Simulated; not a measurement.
# How long does r²SCAN take for C2H4BNa?

C2H4BNa (SMILES BC=[CH][Na]) has 8 atoms, and is taken here as neutral and with spin multiplicity 1. A run at the r²SCAN-D4/def2-SVP level (77 basis functions) needed 2.8 s, on 1 thread of an Arm Neoverse V1. Every run below took under ten seconds.

Neighbour distances include: Na–C 2.27 Å, C–C 1.35 Å, B–C 1.53 Å, C–H 1.10 Å. Single points, run with an electronic-structure code. Hardware for each run: 1 thread of an Arm Neoverse V1.

| Method | Basis | Energy (hartree) | Wall time | Notes |
| --- | --- | --- | --- | --- |
| r²SCAN-D4 | def2-SVP (77 functions) | −265.43856 | 2.8 s | no search from other starts |
| HF | STO-3G (28 functions) | −261.26431 | 0.14 s |  |

No cost ratio is given, since the runs differ in settings.

The r²SCAN-D4/def2-SVP run was launched with `dft run input.yaml --threads 1 --pin off --max-ram 2610MiB --events-out events.jsonl --progress --plain --runs-dir runs`.

Times are wall-clock times, each measured once on a shared host, where other jobs can slow it. The program was a development build of December 2026, and later builds may differ in speed. Unless noted, its times include a search for a lower state from other starts. Results belong to these settings; their convergence is not shown here.
